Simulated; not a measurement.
# What HF and r²SCAN cost for AlBGeH3

AlBGeH3 (SMILES [AlH].[BH2][Ge]) has 6 atoms, and is taken here as neutral and with spin multiplicity 2. A run at the r²SCAN-D4/def2-SVP level (79 basis functions) needed 5.1 s, on 1 thread of an Arm Neoverse V1. Every run below took under ten seconds.

Neighbour distances: B–Ge 1.97 Å, Al–H 1.62 Å, B–H 1.19 Å. No bond of normal length joins AlH and BGeH2, which come within 2.34 Å. Single points, run with an electronic-structure code. Settings: unrestricted. Each run used 1 thread of an Arm Neoverse V1.

| Method | Basis | Energy (hartree) | Wall time | Notes |
| --- | --- | --- | --- | --- |
| r²SCAN-D4 | def2-SVP (79 functions) | −2345.53174 | 5.1 s | no search from other starts |
| HF | STO-3G (35 functions) | −2316.68446 | 1.4 s |  |

No ratio is drawn from the two times, since the runs differ in settings.

The r²SCAN-D4/def2-SVP run was launched with `dft run input.yaml --threads 1 --pin off --max-ram 2610MiB --events-out events.jsonl --progress --plain --runs-dir runs`.

Each time is the wall time of a single run on a host shared with other jobs, which makes it rough. The times of the program are those of a development build of December 2026. Unless noted, its times include a search for a lower state from other starts. Results belong to these settings; their convergence is not shown here.
